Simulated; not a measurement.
CH6O3Si2: results and run times by method

CH6O3Si2 (SMILES O=CO[SiH2][SiH2]O) has 12 atoms, and is taken here as neutral and with spin multiplicity 1. A run at the CCSD(T)/def2-TZVPP level (292 basis functions) needed 4.2 s, on one NVIDIA H100 GPU and 2 threads of an AMD EPYC 7R13 (Zen 3). Every run below took under ten seconds.

Neighbour distances include: Si–Si 2.35 Å, Si–O 1.64 to 1.72 Å, C–O 1.21 to 1.32 Å, Si–H 1.48 to 1.49 Å. Single points, run with an electronic-structure code. Each run used one NVIDIA H100 GPU and 2 threads of an AMD EPYC 7R13 (Zen 3).

Method     Basis                       Energy (hartree)  Correlation energy (hartree)  HOMO–LUMO gap (eV)  Dipole (D)  Wall time  Notes
PBE-D4     def2-TZVPP (292 functions)  −846.01814        –                             4.83                2.13        2.2 s      also forces
r²SCAN-D4  def2-TZVPP (292 functions)  −846.41639        –                             5.37                2.24        2.8 s      also forces
PBE0-D4    def2-TZVPP (292 functions)  −846.07272        –                             7.23                –           2.1 s
ωB97M-V    def2-TZVPP (292 functions)  −846.47147        –                             11.29               2.31        2.9 s      also forces
ωB97X-V    def2-TZVPP (292 functions)  −846.41923        –                             11.77               –           2.7 s
B2PLYP     def2-TZVPP (292 functions)  −846.17971        –                             –                   –           2.7 s      14 frozen orbitals
MP2        def2-QZVPP (548 functions)  −845.27069        −1.18734                      –                   –           3.3 s      14 frozen orbitals
CCSD(T)    def2-TZVPP (292 functions)  −845.23720        −1.18452                      –                   –           4.2 s      14 frozen orbitals

No ratio to PBE-D4/def2-TZVPP is drawn for the higher levels, because of different settings or a GPU on a shared host.

The CCSD(T)/def2-TZVPP run was launched with:
    dft run in.yaml --threads 2 --pin off --events-out ev --progress --plain --max-ram 20480MiB --backend cuda --devices 0, --max-vram 18GiB

Each time is the wall time of a single run on a host shared with other jobs, which makes it rough. Other jobs may have used the GPU too. The program was a development build of December 2026, and later builds may differ in speed. Unless noted, its times include a search for a lower state from other starts. Results belong to these settings; their convergence is not shown here.
